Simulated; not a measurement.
What HF and r²SCAN cost for InSnSiNH4

InSnSiNH4 has 8 atoms, and is taken here as neutral and with spin multiplicity 1. A run at the r²SCAN-D4/def2-SVP level (104 basis functions) finished in 2.9 s, on 2 threads of an Arm Neoverse V1.

Neighbour distances include: In–Sn 3.37 Å, In–Si 2.86 Å, Sn–N 2.28 Å, In–N 2.51 Å. Single points, computed with an electronic-structure code. Each run used 2 threads of an Arm Neoverse V1.

Method     Basis                     Energy (hartree)  Wall time  Notes
r²SCAN-D4  def2-SVP (104 functions)  −751.02475        2.9 s      no search from other starts; core potential
HF         STO-3G (72 functions)     −11987.72597      1.3 s

No cost ratio is given, since the runs differ in settings.

The r²SCAN-D4/def2-SVP run was launched with:
    dft run input.yaml --threads 2 --pin off --max-ram 4350MiB --events-out events.jsonl --progress --plain --runs-dir runs

Each time is the wall time of a single run on a shared host, where other jobs can slow it. The program was a development build of December 2026, and later builds may differ in speed. Unless noted, its times include a search for a lower state from other starts. The results hold for the settings shown, and need not be converged.
